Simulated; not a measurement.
# What PBEsol and r²SCAN cost for TaW3Si2

The system is a crystal of composition TaW3Si2. A relaxation of cell and atoms at the r²SCAN level (12 atoms, 8×6×6 k mesh) took 11 min, on 2 threads of an Intel Xeon Platinum 8259CL (Cascade Lake).

Starting cell: 12 atoms, space group Pmc2_1, edges of 4.936, 5.999 and 5.999 Å, angles of 90°, 14.80 Å³ per atom. Relaxation of cell and atoms, computed with an electronic-structure code. Settings: plane waves to 500 eV with PAW; an 8×6×6 k mesh; no spin polarisation. r²SCAN took 11 min on 2 threads of an Intel Xeon Platinum 8259CL (Cascade Lake). Result: relaxed volume 14.80 Å³/atom, no gap.

Starting cell: 12 atoms, space group Pmc2_1, edges of 4.923, 5.981 and 5.981 Å, angles of 90°, 14.68 Å³ per atom. Relaxation of cell and atoms, computed with an electronic-structure code. Settings: plane waves to 420 eV with PAW; an 8×6×6 k mesh; no spin polarisation. PBEsol took 6.7 min on 2 threads of an Arm Neoverse V2. Result: relaxed volume 14.67 Å³/atom, no gap.

The r²SCAN run was launched with `dft run input.yaml --threads 2 --pin off --max-ram 5120MiB --backend cpu --events-out ev --progress --plain --runs-dir out`.

Times are wall-clock times, each measured once on a host shared with other jobs, which makes it rough. The times of the program are those of a development build of December 2026. Results belong to these settings; their convergence is not shown here.
